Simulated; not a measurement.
# C5H5BO2 at 2 levels of theory: results, times and hardware

C5H5BO2 (SMILES O=CC1=CBC(O)=C1) has 13 atoms, and is taken here as neutral and with spin multiplicity 1. A run at the r²SCAN-D4/def2-SVP level (137 basis functions) finished in 1.6 s, on 2 threads of an Intel Xeon 6975P-C (Granite Rapids). Every run below took under ten seconds.

Neighbour distances include: C–O 1.21 to 1.35 Å, C–C 1.34 to 1.48 Å, B–C 1.57 to 1.59 Å, O–H 0.97 Å. Single points, computed with an electronic-structure code. Each run used 2 threads of an Intel Xeon 6975P-C (Granite Rapids).
- r²SCAN-D4 (def2-SVP, 137 functions; no search from other starts): 1.6 s; energy −368.28190 hartree, HOMO–LUMO gap 1.13 eV
- HF (STO-3G, 45 functions): 0.26 s; energy −361.88456 hartree

No ratio is drawn from the two times, since the runs differ in settings.

The r²SCAN-D4/def2-SVP run was launched with `dft run input.yaml --threads 2 --pin off --max-ram 5220MiB --events-out events.jsonl --progress --plain --runs-dir runs`.

Times are wall-clock times, each measured once on a shared host, where other jobs can slow it. The times of the program are those of a development build of December 2026. Unless noted, its times include a search for a lower state from other starts. Results belong to these settings; their convergence is not shown here.
